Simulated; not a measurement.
# Timings for C3H5BN2O: HF and r²SCAN

C3H5BN2O (SMILES Bc1ccnn1O) has 12 atoms, and is taken here as neutral and with spin multiplicity 1. A run at the r²SCAN-D4/def2-SVP level (123 basis functions) finished in 2.6 s, on 2 threads of an Arm Neoverse V2. Every run below took under ten seconds.

Neighbour distances include: N–O 1.36 Å, N–N 1.30 Å, C–N 1.34 to 1.36 Å, C–C 1.38 to 1.41 Å. Single points, run with an electronic-structure code. Each one ran with 2 threads of an Arm Neoverse V2.
- r²SCAN-D4 (def2-SVP, 123 functions; no search from other starts): 2.6 s; energy −326.38751 hartree, HOMO–LUMO gap 3.63 eV
- HF (STO-3G, 40 functions): 0.20 s; energy −320.73275 hartree

No ratio is drawn from the two times, since the runs differ in settings.

The r²SCAN-D4/def2-SVP run was launched with `dft run input.yaml --threads 2 --pin off --max-ram 5220MiB --events-out events.jsonl --progress --plain --runs-dir runs`.

Each time is the wall time of a single run on a shared host, where other jobs can slow it. The times of the program are those of a development build of December 2026. Unless noted, its times include a search for a lower state from other starts. Results belong to these settings; their convergence is not shown here.
